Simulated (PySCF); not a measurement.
# How long does ωB97X take for C2H3FMg?

C2H3FMg has 7 atoms, and is taken here with a charge of +2 and with spin multiplicity 1. A run at the ωB97X-D3(BJ)/def2-TZVP level (143 basis functions) took 2.8 s in PySCF, on 1 thread of an Arm Neoverse V2.

Neighbour distances: Mg–C 2.18 Å, C–F 1.26 Å, C–C 1.40 Å, C–H 1.10 to 1.11 Å. Single points, run with PySCF 2.14.0 (with in-house routines). Settings: density fitting. Each one ran with 1 thread of an Arm Neoverse V2.
- M06-L (def2-SV(P), 66 functions): 3.2 s; energy −376.94472 hartree, HOMO–LUMO gap 4.64 eV
- ωB97X-D3(BJ) (def2-TZVP, 143 functions): 2.8 s; energy −377.31587 hartree, HOMO–LUMO gap 9.78 eV

No ratio is drawn from the two times, since the runs differ in settings.

Times are wall-clock times, each measured once on a host shared with other jobs, which makes it rough. Results belong to these settings; their convergence is not shown here.
